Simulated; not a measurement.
The cost of calculations on C2H6CdS

C2H6CdS has 10 atoms, and is taken here with a charge of +1 and with spin multiplicity 2. A run at the B2GP-PLYP/def2-mTZVPP level (128 basis functions) finished in 13 s, on 4 threads of an Arm Neoverse V2.

Neighbour distances: Cd–S 2.36 Å, Cd–C 2.11 Å, C–S 1.84 Å, C–H 1.10 Å. Single points, computed with an electronic-structure code. Settings: unrestricted; no search from other starts; core potential. Each one ran with 4 threads of an Arm Neoverse V2.

Method     Basis                        Energy (hartree)  Wall time  Notes
PBE-D4     def2-TZVP (175 functions)    −645.25601        3.9 s      started from an earlier run
r²SCAN-D4  def2-TZVP (175 functions)    −645.51301        15 s       started from an earlier run
PBE0-D4    def2-TZVP (175 functions)    −645.29047        3.8 s      started from an earlier run
B2GP-PLYP  def2-mTZVPP (128 functions)  −644.92645        13 s       7 frozen orbitals; also forces

No ratio to PBE-D4/def2-TZVP is drawn for r²SCAN-D4/def2-TZVP, PBE0-D4/def2-TZVP or B2GP-PLYP/def2-mTZVPP, because of different settings or a start from an earlier run.

The B2GP-PLYP/def2-mTZVPP run was launched with:
    dft run in.yaml --threads 4 --pin off --events-out ev --progress --plain --max-ram 3916MiB

Times are wall-clock times, each measured once on a shared host, where other jobs can slow it. The program was a development build of December 2026, and later builds may differ in speed. Results belong to these settings; their convergence is not shown here.
